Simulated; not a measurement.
# TlSbS2: results and run times by method

The system is a periodic cell of composition TlSbS2. A run at the HSE06 level (8 atoms, 4×4×4 k mesh) took 13 min, on 4 threads of an Arm Neoverse V1.

Cell: 8 atoms, space group P-1, edges of 6.166, 6.115 and 6.923 Å, angles of 59°, 73.1° and 81.9°, 26.76 Å³ per atom. Single points with forces, stress and bands on a path, computed with an electronic-structure code. Settings: no spin polarisation. Each run used 4 threads of an Arm Neoverse V1.
- PBE (plane waves to 420 eV with PAW; 4×6×4 mesh): 13 s; gap 1.16 eV, pressure 2.2 GPa, largest force 0.203 eV/Å
- r²SCAN (plane waves to 500 eV with PAW; 4×6×4 mesh): 22 s; gap 1.42 eV, pressure 0.9 GPa, largest force 0.057 eV/Å
- HSE06 (plane waves to 420 eV with PAW; 4×4×4 mesh): 13 min; gap 1.74 eV, pressure 0.6 GPa, largest force 0.263 eV/Å

No ratio to PBE is drawn for r²SCAN or HSE06, since the runs differ in settings.

Starting cell: 8 atoms, space group P-1, edges of 6.178, 6.061 and 6.903 Å, angles of 58.6°, 76.7° and 92.2°, 26.36 Å³ per atom. Relaxation of cell and atoms, run with an electronic-structure code. Settings: plane waves to 500 eV with PAW; a 4×4×4 k mesh; no spin polarisation. r²SCAN+rVV10 took 4.5 min on 4 threads of an Arm Neoverse V2. Result: relaxed volume 26.76 Å³/atom, gap 1.40 eV.

The HSE06 run was launched with `dft run input.yaml --threads 4 --pin off --max-ram 5529MiB --backend cpu --events-out ev --progress --plain --runs-dir out`.

Times are wall-clock times, each measured once on a shared host, where other jobs can slow it. The times of the program are those of a development build of December 2026. Gaps are read on the k mesh, which can miss the band edges. The results hold for the settings shown, and need not be converged.
